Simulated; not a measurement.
# Timings for C6H29O20Sn12: PBE and PBE0

C6H29O20Sn12 has 67 atoms, and is taken here with a charge of +3 and with spin multiplicity 3, which need not be its ground state. A run at the PBE0-D4/def2-TZVP level (1580 basis functions) needed 83 s, on one NVIDIA H100 GPU and 11 threads of an AMD EPYC 7R13 (Zen 3). Every run below took under five minutes.

Neighbour distances include: Sn–Sn 3.16 to 3.46 Å, Sn–O 2.06 to 2.28 Å, Sn–C 2.13 to 2.15 Å, Sn–H 1.70 to 1.72 Å. Single points, computed with an electronic-structure code. Settings: def2-TZVP (1580 functions); unrestricted; no search from other starts; density fitting; core potential. Hardware for each run: one NVIDIA H100 GPU and 11 threads of an AMD EPYC 7R13 (Zen 3).
- PBE-D4 (started from an earlier run): 35 s; energy −4321.17459 hartree
- PBE0-D4: 83 s; energy −4321.18792 hartree

No ratio is drawn from the two times, since the runs differ in settings.

The PBE0-D4 run was launched with `dft run in.yaml --threads 11 --pin off --events-out ev --progress --plain --max-ram 174080MiB --backend cuda --devices 0, --max-vram 75GiB`.

Times are wall-clock times, each measured once on a host shared with other jobs, which makes it rough. The program was a development build of December 2026, and later builds may differ in speed. Results belong to these settings; their convergence is not shown here.
